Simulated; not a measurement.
# How long does CCSD(T) take for CH4BO2?

CH4BO2 has 8 atoms, and is taken here as neutral and with spin multiplicity 2. A run at the CCSD(T)/def2-SVP level (76 basis functions) took 14 s, on 1 thread of an AMD EPYC 7R13 (Zen 3). Every run below took under a minute.

Neighbour distances include: C–O 1.36 Å, B–O 1.35 to 1.37 Å, O–H 0.97 Å, C–H 1.09 Å. Single points, run with an electronic-structure code. Settings: def2-SVP (76 functions); unrestricted. Hardware for each run: 1 thread of an AMD EPYC 7R13 (Zen 3).

| Method | Energy (hartree) | Correlation energy (hartree) | Wall time | Notes |
| --- | --- | --- | --- | --- |
| PBE | −215.41785 | – | 1.7 s |  |
| SVWN5 | −213.94288 | – | 1.1 s |  |
| r²SCAN | −215.55850 | – | 4.2 s |  |
| HF | −214.49135 | – | 0.73 s |  |
| B3LYP | −215.68222 | – | 2.2 s |  |
| CAM-B3LYP | −215.58871 | – | 3.3 s |  |
| ωB97M-V | −215.58982 | – | 9.6 s |  |
| B2PLYP | −215.46836 | – | 3.6 s | 4 frozen orbitals |
| MP2 | −215.05714 | −0.56579 | 1.2 s | 4 frozen orbitals |
| RPA@PBE | −215.35610 | −0.90403 | 3.0 s | 4 frozen orbitals |
| CCSD(T) | −215.10509 | −0.61374 | 14 s | 4 frozen orbitals |

No ratio to PBE is drawn for the higher levels, because of different settings or searches for a lower state. MP2 gives 92 % of the correlation energy of CCSD(T).

The CCSD(T) run was launched with `dft run input.yaml --threads 1 --pin off --max-ram 3480MiB --events-out events.jsonl --progress --plain --runs-dir runs`.

Each time is the wall time of a single run on a host shared with other jobs, which makes it rough. The program was a development build of December 2026, and later builds may differ in speed. Unless noted, its times include a search for a lower state from other starts. Results belong to these settings; their convergence is not shown here.
